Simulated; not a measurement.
# Timings for CH3OSe: PBE, CCSD(T) and more

CH3OSe has 6 atoms, and is taken here with a charge of +1 and with spin multiplicity 1. A run at the CCSD(T)/def2-TZVPP level (152 basis functions) took 42 s, on 2 threads of an Arm Neoverse V1. Every run below took under a minute.

Neighbour distances: C–Se 2.19 Å, C–O 1.25 Å, Se–H 1.47 to 1.48 Å, O–H 0.98 Å. Single points, computed with an electronic-structure code. Settings: def2-TZVPP (152 functions). Each one ran with 2 threads of an Arm Neoverse V1.

| Method | Energy (hartree) | Correlation energy (hartree) | HOMO–LUMO gap (eV) | Wall time | Notes |
| --- | --- | --- | --- | --- | --- |
| PBE-D4 | −2515.85635 | – | – | 1.8 s |  |
| r²SCAN-D4 | −2516.26713 | – | – | 3.9 s |  |
| B3LYP-D4 | −2516.38146 | – | – | 2.4 s |  |
| PBE0-D4 | −2515.92669 | – | 5.26 | 2.0 s |  |
| ωB97M-V | −2516.16085 | – | – | 7.5 s |  |
| CCSD(T) | −2514.69229 | −0.69873 | – | 42 s | 11 frozen orbitals |

On like hardware and at like settings, r²SCAN-D4 took about 2.2 times as long as PBE-D4, ωB97M-V about 4.3 times and CCSD(T) about 24 times.

The CCSD(T) run was launched with `dft run in.yaml --threads 2 --pin off --events-out ev --progress --plain --max-ram 4352MiB`.

Each time is the wall time of a single run on a host shared with other jobs, which makes it rough. The times of the program are those of a development build of December 2026. Unless noted, its times include a search for a lower state from other starts. Results belong to these settings; their convergence is not shown here.
